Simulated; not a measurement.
# C2H11BN2Si at 2 levels of theory: results, times and hardware

C2H11BN2Si (SMILES BN(CC)[SiH2]N) has 17 atoms, and is taken here as neutral and with spin multiplicity 1. A run at the r²SCAN-D4/def2-SVP level (143 basis functions) needed 0.97 s, on 4 threads of an Intel Xeon 6975P-C (Granite Rapids). Every run below took under ten seconds.

Neighbour distances include: Si–N 1.72 to 1.76 Å, C–N 1.46 Å, C–C 1.53 Å, B–N 1.39 Å. Single points, computed with an electronic-structure code. Each run used 4 threads of an Intel Xeon 6975P-C (Granite Rapids).

| Method | Basis | Energy (hartree) | Wall time | Notes |
| --- | --- | --- | --- | --- |
| r²SCAN-D4 | def2-SVP (143 functions) | −506.33567 | 0.97 s | no search from other starts |
| HF | STO-3G (45 functions) | −498.76383 | 0.12 s |  |

No cost ratio is given, since the runs differ in settings.

The r²SCAN-D4/def2-SVP run was launched with `dft run input.yaml --threads 4 --pin off --max-ram 7830MiB --events-out events.jsonl --progress --plain --runs-dir runs`.

Times are wall-clock times, each measured once on a shared host, where other jobs can slow it. The program was a development build of December 2026, and later builds may differ in speed. Unless noted, its times include a search for a lower state from other starts. Results belong to these settings; their convergence is not shown here.
